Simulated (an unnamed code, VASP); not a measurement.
# B3As3 at 2 levels of theory: results, times and hardware

The system is a slab of composition B3As3. A relaxation of the atoms at the r²SCAN level (6 atoms, 10×7×1 k mesh) took 82 min in VASP, with 1 MPI rank on an Intel Xeon (Emerald Rapids).

Starting cell: 6 atoms, edges of 3.383, 4.784 and 19.383 Å, angles of 90°. Relaxation of the atoms, run with VASP 6.6.1. Settings: plane waves to 520 eV with PAW (As, B); a 10×7×1 k mesh; no spin polarisation. r²SCAN took 82 min with 1 MPI rank on an Intel Xeon (Emerald Rapids). Result: no gap.

The time of r²SCAN includes a first step with PBE, which took 1.7 min.

Another structure of this composition: 6 atoms, edges of 3.230, 3.230 and 31.607 Å, angles of 90°, 90° and 120°. Single point with forces, stress and fields on a grid, computed with the unnamed code. Settings: plane waves to 420 eV with PAW; a 9×9×1 k mesh; no spin polarisation; PBEsol. Result: no gap, largest force 0.224 eV/Å.

Each step of the r²SCAN run was launched with `mpirun -np 1 vasp_std > vasp.out`.

Each time is the wall time of a single run on a shared host, where other jobs can slow it. Results belong to these settings; their convergence is not shown here.
